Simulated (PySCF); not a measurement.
# The cost of calculations on C3H5Cl3OSi

C3H5Cl3OSi (SMILES O=CC[SiH2]C(Cl)(Cl)Cl) has 13 atoms, and is taken here as neutral and with spin multiplicity 1. An NMR calculation at the PBE0/pcSseg-1 level (189 basis functions) finished in 56 s in PySCF, on 1 thread of an Arm Neoverse N1.

Neighbour distances include: C–Cl 1.77 Å, Si–C 1.91 to 1.94 Å, C–O 1.20 Å, C–C 1.49 Å. NMR calculation with field gradients, computed with PySCF 2.14.0 (with in-house routines). Settings: pcSseg-1 (189 functions); density fitting. PBE0 took 56 s on 1 thread of an Arm Neoverse N1. Result: mean C shielding 70.9 ppm, mean H shielding 26.74 ppm, HOMO–LUMO gap 6.42 eV.

Another geometry was used too. Neighbour distances include: C–Cl 1.77 to 1.78 Å, Si–C 1.91 to 1.94 Å, C–O 1.20 Å, C–C 1.49 Å. NMR calculation, run with PySCF 2.14.0 (with in-house routines). Settings: pcSseg-1 (189 functions); density fitting; continuum solvent, dimethylsulfoxide. KT2 took 16 s on 1 thread of an Intel Xeon 6975P-C (Granite Rapids). Result: mean C shielding 69.7 ppm, mean H shielding 26.50 ppm, HOMO–LUMO gap 3.95 eV.

Times are wall-clock times, each measured once on a shared host, where other jobs can slow it. The results hold for the settings shown, and need not be converged.
